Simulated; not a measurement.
# Timings for C2H5F2Si: r²SCAN and PBE0

C2H5F2Si (SMILES CC[Si+](F)F) has 10 atoms, and is taken here with a charge of +1 and with spin multiplicity 3, which need not be its ground state. A run at the PBE0/def2-TZVPD level (242 basis functions) finished in 54 s, on 2 threads of an Arm Neoverse V1.

Neighbour distances: Si–F 1.57 Å, Si–C 1.83 Å, C–C 1.54 Å, C–H 1.10 to 1.11 Å. Single point, run with an electronic-structure code. Settings: def2-TZVPD (242 functions); unrestricted. PBE0 took 54 s on 2 threads of an Arm Neoverse V1. Result: energy −567.71409 hartree.

Another geometry was used too. Neighbour distances: Si–F 1.56 Å, Si–C 1.86 Å, C–C 1.55 Å, C–H 1.09 to 1.10 Å. Single point, computed with an electronic-structure code. Settings: def2-SVP (99 functions); unrestricted; no search from other starts. r²SCAN-D4 took 4.2 s on 2 threads of an Arm Neoverse V1. Result: energy −567.50624 hartree.

The PBE0/def2-TZVPD run was launched with `dft run input.yaml --threads 2 --pin off --max-ram 4350MiB --events-out events.jsonl --progress --plain --runs-dir runs`.

Each time is the wall time of a single run on a host shared with other jobs, which makes it rough. The times of the program are those of a development build of December 2026. Unless noted, its times include a search for a lower state from other starts. Results belong to these settings; their convergence is not shown here.
